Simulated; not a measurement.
C6H6F2: results and run times by method

C6H6F2 (SMILES FC1=CC=C(F)CC1) has 14 atoms, and is taken here as neutral and with spin multiplicity 1. A run at the CCSD(T)/def2-SVP level (142 basis functions) took 2.3 min, on 2 threads of an AMD EPYC (Zen 3).

Neighbour distances: C–F 1.34 Å, C–C 1.34 to 1.54 Å, C–H 1.09 to 1.11 Å. Single points, run with an electronic-structure code. Hardware for each run: 2 threads of an AMD EPYC (Zen 3).

Method   Basis                       Energy (hartree)  Correlation energy (hartree)  Wall time  Notes
MP2      def2-TZVPP (332 functions)  −431.16084        −1.45150                      43 s       8 frozen orbitals
CCSD(T)  def2-SVP (142 functions)    −430.45433        −1.24812                      2.3 min    8 frozen orbitals

No cost ratio is given, since the runs differ in settings.

Another geometry was used too. Neighbour distances: C–F 1.35 Å, C–C 1.33 to 1.53 Å, C–H 1.08 to 1.10 Å. Single point, run with an electronic-structure code. Settings: def2-SVP (142 functions); no search from other starts. r²SCAN-D4 took 6.3 s on 2 threads of an AMD EPYC (Zen 3). Result: energy −431.35273 hartree, HOMO–LUMO gap 3.76 eV.

The CCSD(T)/def2-SVP run was launched with:
    dft run input.yaml --threads 2 --pin off --max-ram 5220MiB --events-out events.jsonl --progress --plain --runs-dir runs

Each time is the wall time of a single run on a shared host, where other jobs can slow it. The program was a development build of December 2026, and later builds may differ in speed. Unless noted, its times include a search for a lower state from other starts. The results hold for the settings shown, and need not be converged.
